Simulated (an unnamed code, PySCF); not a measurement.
# What r²SCAN cost for C5H9BSSi

C5H9BSSi (SMILES B[SiH2]c1cc(C)cs1) has 17 atoms, and is taken here as neutral and with spin multiplicity 1.

Neighbour distances include: C–S 1.72 to 1.74 Å, Si–C 1.89 Å, B–Si 1.96 Å, C–C 1.36 to 1.49 Å. Single points, computed with the unnamed code. Each run used 4 threads of an AMD EPYC 9R45 (Zen 5).

| Method | Basis | Energy (hartree) | Wall time | Notes |
| --- | --- | --- | --- | --- |
| r²SCAN-D4 | def2-SVP (165 functions) | −907.86908 | 0.97 s | no search from other starts |
| HF | STO-3G (57 functions) | −895.39286 | 0.16 s |  |

No ratio is drawn from the two times, since the runs differ in settings.

Neighbour distances include: C–S 1.72 to 1.74 Å, Si–C 1.89 Å, B–Si 1.96 Å, C–C 1.36 to 1.49 Å. NMR calculation with field gradients and a triplet excitation, computed with PySCF 2.14.0 (with in-house routines). Settings: pcSseg-1 (195 functions); density fitting; PBE0. Result: mean C shielding 70.7 ppm, mean H shielding 25.82 ppm, HOMO–LUMO gap 4.07 eV.

The r²SCAN-D4/def2-SVP run was launched with `dft run input.yaml --threads 4 --pin off --max-ram 7830MiB --events-out events.jsonl --progress --plain --runs-dir runs`.

Times are wall-clock times, each measured once on a host shared with other jobs, which makes it rough. The times of the unnamed code are those of a development build of December 2026. Unless noted, its times include a search for a lower state from other starts. Results belong to these settings; their convergence is not shown here.
